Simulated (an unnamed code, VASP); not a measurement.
Timings for NiS2: PBE, HSE06 and more

The system is a crystal of composition NiS2. A run at the HSE06 level (3 atoms, 6×6×6 k mesh) needed 26 s in the unnamed code, on 2 threads of an Arm Neoverse V1.

Cell: 3 atoms, space group Fm-3m, edges of 4.016 Å, angles of 60°, 15.27 Å³ per atom. Single points with forces and stress, computed with the unnamed code. Settings: a 6×6×6 k mesh; no spin polarisation.

Method  Basis        Gap (eV)  Pressure (GPa)  Wall time  Hardware                    Notes
PBE     PAW, 420 eV  none      1.1             0.54 s     4 threads, Arm Neoverse V1
r²SCAN  PAW, 500 eV  none      −0.1            2.3 s      4 threads, Arm Neoverse N1  also fields on a grid
HSE06   PAW, 420 eV  none      −2.8            26 s       2 threads, Arm Neoverse V1

No ratio to PBE is drawn for r²SCAN or HSE06, since the runs differ in hardware or settings.

Starting cell: 3 atoms, space group Fm-3m, edges of 4.029 Å, angles of 60°, 15.41 Å³ per atom. Relaxation of cell and atoms, run with VASP 6.6.1. Settings: plane waves to 660 eV with PAW (Ni, S); an 8×8×8 k mesh; no spin polarisation. r²SCAN result: relaxed volume 15.24 Å³/atom, no gap.

The HSE06 run was launched with:
    dft run input.yaml --threads 2 --pin off --max-ram 2211MiB --backend cpu --events-out ev --progress --plain --runs-dir out

Times are wall-clock times, each measured once on a host shared with other jobs, which makes it rough. The unnamed code was a development build of December 2026, and later builds may differ in speed. The results hold for the settings shown, and need not be converged.
